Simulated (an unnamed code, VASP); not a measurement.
What r²SCAN cost for Ta10C5

The system is a slab of composition Ta10C5. A relaxation of the atoms at the r²SCAN level (15 atoms, 11×7×1 k mesh) took 7.0 min in the unnamed code, on 2 threads of an Intel Xeon 6975P-C (Granite Rapids).

Starting cell: 15 atoms, edges of 3.110, 4.942 and 27.570 Å, angles of 90°. Relaxation of the atoms, computed with the unnamed code. Further output: fields on a grid. Settings: plane waves to 500 eV with PAW; an 11×7×1 k mesh; no spin polarisation. r²SCAN took 7.0 min on 2 threads of an Intel Xeon 6975P-C (Granite Rapids). Result: no gap.

Another structure of this composition: 15 atoms, edges of 3.106, 4.946 and 30.552 Å, angles of 90°. Single point with forces and stress, run with VASP 6.6.1. Settings: plane waves to 520 eV with PAW (C, Ta_pv); an 8×5×1 k mesh; no spin polarisation; LDA. Result: no gap, largest force 3.399 eV/Å.

The forces show that the atoms are well away from equilibrium.

The r²SCAN run was launched with:
    dft run input.yaml --threads 2 --pin off --max-ram 5120MiB --backend cpu --events-out ev --progress --plain --runs-dir out

Times are wall-clock times, each measured once on a shared host, where other jobs can slow it. The times of the unnamed code are those of a development build of December 2026. The results hold for the settings shown, and need not be converged.
